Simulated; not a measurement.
C2H6GaNS: results and run times by method

C2H6GaNS has 11 atoms, and is taken here as neutral and with spin multiplicity 1. A run at the r²SCAN-D4/def2-SVP level (122 basis functions) needed 7.2 s, on 2 threads of an AMD EPYC (Zen 3). Every run below took under ten seconds.

Neighbour distances include: Ga–S 2.82 Å, N–S 1.75 Å, C–S 1.78 Å, C–N 1.42 to 1.44 Å. No bond of normal length joins C2H5GaNS and H, which come within 2.01 Å. Single points, computed with an electronic-structure code. Each one ran with 2 threads of an AMD EPYC (Zen 3).

Method     Basis                     Energy (hartree)  Wall time  Notes
r²SCAN-D4  def2-SVP (122 functions)  −2456.94004       7.2 s      no search from other starts
HF         STO-3G (48 functions)     −2425.90338       9.0 s

No cost ratio is given, since the runs differ in settings.

The r²SCAN-D4/def2-SVP run was launched with:
    dft run input.yaml --threads 2 --pin off --max-ram 4350MiB --events-out events.jsonl --progress --plain --runs-dir runs

Each time is the wall time of a single run on a shared host, where other jobs can slow it. The times of the program are those of a development build of December 2026. Unless noted, its times include a search for a lower state from other starts. The results hold for the settings shown, and need not be converged.
